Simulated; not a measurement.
# CHSeSi2: results and run times by method

CHSeSi2 (SMILES [SiH]#C[Si]#[Se+]) has 5 atoms, and is taken here with a charge of +1 and with spin multiplicity 1. A run at the r²SCAN-D4/def2-SVP level (87 basis functions) needed 1.3 s, on 2 threads of an Arm Neoverse V2. Every run below took under ten seconds.

Neighbour distances: Si–Se 2.07 Å, Si–C 1.72 to 1.78 Å, Si–H 1.44 Å. Single points, run with an electronic-structure code. Each one ran with 2 threads of an Arm Neoverse V2.

| Method | Basis | Energy (hartree) | Wall time | Notes |
| --- | --- | --- | --- | --- |
| r²SCAN-D4 | def2-SVP (87 functions) | −3018.26133 | 1.3 s | no search from other starts |
| HF | STO-3G (42 functions) | −2982.35218 | 0.20 s |  |

No cost ratio is given, since the runs differ in settings.

The r²SCAN-D4/def2-SVP run was launched with `dft run input.yaml --threads 2 --pin off --max-ram 4350MiB --events-out events.jsonl --progress --plain --runs-dir runs`.

Times are wall-clock times, each measured once on a shared host, where other jobs can slow it. The times of the program are those of a development build of December 2026. Unless noted, its times include a search for a lower state from other starts. Results belong to these settings; their convergence is not shown here.
